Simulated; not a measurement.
# What HF and r²SCAN cost for C5H4N2OS

C5H4N2OS (SMILES C=Cc1nnc(C=O)s1) has 13 atoms, and is taken here as neutral and with spin multiplicity 1. A run at the r²SCAN-D4/def2-SVP level (150 basis functions) needed 2.2 s, on 4 threads of an Arm Neoverse V2.

Neighbour distances include: C–S 1.75 Å, C–O 1.20 Å, N–N 1.30 Å, C–N 1.30 Å. Single points, run with an electronic-structure code. Each run used 4 threads of an Arm Neoverse V2.

| Method | Basis | Energy (hartree) | Wall time | Notes |
| --- | --- | --- | --- | --- |
| r²SCAN-D4 | def2-SVP (150 functions) | −775.16199 | 2.2 s | no search from other starts |
| HF | STO-3G (53 functions) | −763.74843 | 0.22 s |  |

No ratio is drawn from the two times, since the runs differ in settings.

The r²SCAN-D4/def2-SVP run was launched with `dft run input.yaml --threads 4 --pin off --max-ram 7830MiB --events-out events.jsonl --progress --plain --runs-dir runs`.

Times are wall-clock times, each measured once on a shared host, where other jobs can slow it. The times of the program are those of a development build of December 2026. Unless noted, its times include a search for a lower state from other starts. Results belong to these settings; their convergence is not shown here.
